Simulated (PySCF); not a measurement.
# The cost of calculations on SO3F

SO3F has 5 atoms, and is taken here with a charge of −1 and with spin multiplicity 1. A run at the CCSD(T)/def2-TZVPPD level (211 basis functions) needed 6.2 min in PySCF, on 2 threads of an AMD EPYC 9R45 (Zen 5). Every run below took under ten minutes.

Neighbour distances: S–F 1.63 Å, S–O 1.44 Å. Single points, computed with PySCF 2.14.0. Settings: def2-TZVPPD (211 functions); density fitting. Each one ran with 2 threads of an AMD EPYC 9R45 (Zen 5).

| Method | Energy (hartree) | Correlation energy (hartree) | HOMO–LUMO gap (eV) | Wall time | Notes |
| --- | --- | --- | --- | --- | --- |
| PBE-D4 | −723.50299 | – | 4.90 | 5.7 s |  |
| SVWN5 | −720.44180 | – | 5.18 | 4.5 s |  |
| r²SCAN-D4 | −723.81384 | – | 5.84 | 8.4 s |  |
| B3LYP-D4 | −723.99279 | – | 6.58 | 3.6 s |  |
| PBE0-D4 | −723.51475 | – | 7.08 | 3.6 s |  |
| ωB97M-V | −723.88349 | – | 9.69 | 21 s |  |
| PBE-QIDH | −723.38604 | – | – | 3.9 s | 9 frozen orbitals |
| MP2 | −722.94356 | −1.15895 | – | 1.3 s | 9 frozen orbitals |
| CCSD(T) | −722.98202 | −1.19741 | – | 6.2 min | 9 frozen orbitals |

With matching settings and hardware, ωB97M-V took about 3.6 times as long as PBE-D4, PBE-QIDH about 0.68 times and CCSD(T) about 65 times. A ratio under one can come from fewer iterations or a quieter host. No ratio to PBE-D4 is drawn for MP2, because of a very short run. MP2 gives 97 % of the correlation energy of CCSD(T).

The CCSD(T) run was launched with `python input.py`.

Each time is the wall time of a single run on a shared host, where other jobs can slow it. The results hold for the settings shown, and need not be converged.
